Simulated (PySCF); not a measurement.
# What KT2 and B3LYP cost for C7H8OSe

C7H8OSe (SMILES COc1ccc([SeH])cc1) has 17 atoms, and is taken here as neutral and with spin multiplicity 1. A run at the B3LYP/def2-SVP level (184 basis functions) needed 11 s in PySCF, on 1 thread of an Intel Xeon Platinum 8581C (Emerald Rapids). Every run below took under a minute.

Neighbour distances include: C–Se 1.92 Å, C–O 1.36 to 1.41 Å, C–C 1.38 to 1.40 Å, Se–H 1.45 Å. Single point, run with PySCF 2.14.0 (with in-house routines). Settings: def2-SVP (184 functions); density fitting; continuum solvent, methanol. B3LYP took 11 s on 1 thread of an Intel Xeon Platinum 8581C (Emerald Rapids). Result: energy −2747.81518 hartree, HOMO–LUMO gap 5.19 eV, dipole 1.83 D.

The geometry is the same as above. NMR calculation, computed with PySCF 2.14.0 (with in-house routines). Settings: pcSseg-1 (217 functions); density fitting; continuum solvent, methanol. KT2 took 24 s on 1 thread of an Intel Xeon Platinum 8581C (Emerald Rapids). Result: mean C shielding 70.9 ppm, mean H shielding 26.07 ppm, HOMO–LUMO gap 3.68 eV.

Times are wall-clock times, each measured once on a host shared with other jobs, which makes it rough. Results belong to these settings; their convergence is not shown here.
